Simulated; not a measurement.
# CH4BCl3O: results and run times by method

CH4BCl3O has 10 atoms, and is taken here as neutral and with spin multiplicity 1. A geometry optimisation at the B3LYP/def2-SVP level (116 basis functions) took 2.1 min, on 4 threads of an Intel Xeon Platinum 8259CL (Cascade Lake). Every run below took under five minutes.

Neighbour distances at the start include: B–Cl 1.76 to 1.77 Å, C–O 1.42 Å, B–O 1.37 Å, Cl–H 1.33 Å. No bond of normal length joins CH3BCl2O and HCl, which come within 2.21 Å. Geometry optimisation, run with an electronic-structure code. Settings: def2-SVP (116 functions). B3LYP took 2.1 min on 4 threads of an Intel Xeon Platinum 8259CL (Cascade Lake). Result: energy −1520.83118 hartree, dipole 2.49 D.

Neighbour distances at the start include: B–Cl 1.76 Å, C–O 1.43 Å, B–O 1.43 Å, Cl–H 1.32 Å. No bond of normal length joins CH3BCl2O and HCl, which come within 2.27 Å. Geometry optimisation, computed with an electronic-structure code. Settings: def2-SVP (116 functions). PBE took 49 s on 2 threads of an Intel Xeon 6975P-C (Granite Rapids). Result: energy −1520.04110 hartree, dipole 2.54 D.

The B3LYP run was launched with `dft run input.yaml --threads 4 --pin off --max-ram 5120MiB --backend cpu --events-out ev --progress --plain --runs-dir out`.

Times are wall-clock times, each measured once on a shared host, where other jobs can slow it. The times of the program are those of a development build of December 2026. Unless noted, its times include a search for a lower state from other starts. The results hold for the settings shown, and need not be converged.
